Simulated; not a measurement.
# How long does ωB97 take for CH5BrO2Si?

CH5BrO2Si has 10 atoms, and is taken here with a charge of −1 and with spin multiplicity 2. A run at the ωB97/aug-pcseg-2 level (362 basis functions) needed 3.1 min, on 4 threads of an Arm Neoverse V1. Every run below took under five minutes.

Neighbour distances include: C–Br 1.95 Å, Si–O 1.63 to 1.64 Å, Si–C 1.88 Å, Si–H 1.48 Å. Single points, run with an electronic-structure code. Settings: unrestricted. Hardware for each run: 4 threads of an Arm Neoverse V1.

| Method | Basis | Energy (hartree) | Wall time | Notes |
| --- | --- | --- | --- | --- |
| r²SCANh-D3(BJ)-ATM | 6-31G (77 functions) | −3054.57543 | 15 s | also forces |
| ωB97 | aug-pcseg-2 (362 functions) | −3055.56510 | 3.1 min |  |

No cost ratio is given, since the runs differ in settings.

The ωB97/aug-pcseg-2 run was launched with `dft run in.yaml --threads 4 --pin off --events-out ev --progress --plain --max-ram 10444MiB`.

Times are wall-clock times, each measured once on a host shared with other jobs, which makes it rough. The program was a development build of December 2026, and later builds may differ in speed. Unless noted, its times include a search for a lower state from other starts. The results hold for the settings shown, and need not be converged.
